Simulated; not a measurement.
# C2H11GeNSi2 at 3 levels of theory: results, times and hardware

C2H11GeNSi2 (SMILES C=C[SiH2][N]([SiH3])[GeH3]) has 17 atoms, and is taken here as neutral and with spin multiplicity 1. A run at the CCSD(T)/def2-SVP level (165 basis functions) took 1.7 min, on 2 threads of an Arm Neoverse V2. Every run below took under five minutes.

Neighbour distances include: Ge–N 1.87 Å, Si–N 1.75 Å, Si–C 1.87 Å, C–C 1.34 Å. Single points, computed with an electronic-structure code. Hardware for each run: 2 threads of an Arm Neoverse V2.

| Method | Basis | Energy (hartree) | Correlation energy (hartree) | Wall time | Notes |
| --- | --- | --- | --- | --- | --- |
| MP2 | def2-TZVPP (379 functions) | −2790.98333 | −1.04880 | 28 s | 22 frozen orbitals |
| CCSD(T) | def2-SVP (165 functions) | −2790.28112 | −0.97381 | 1.7 min | 22 frozen orbitals |

No ratio is drawn from the two times, since the runs differ in settings.

Another geometry was used too. Neighbour distances include: Ge–N 1.83 Å, Si–N 1.74 Å, Si–C 1.88 Å, C–C 1.32 Å. Single point, run with an electronic-structure code. Settings: def2-SVP (165 functions); no search from other starts. r²SCAN-D4 took 5.7 s on 2 threads of an Arm Neoverse V2. Result: energy −2792.89321 hartree, HOMO–LUMO gap 4.76 eV.

The CCSD(T)/def2-SVP run was launched with `dft run input.yaml --threads 2 --pin off --max-ram 5220MiB --events-out events.jsonl --progress --plain --runs-dir runs`.

Each time is the wall time of a single run on a shared host, where other jobs can slow it. The program was a development build of December 2026, and later builds may differ in speed. Unless noted, its times include a search for a lower state from other starts. The results hold for the settings shown, and need not be converged.
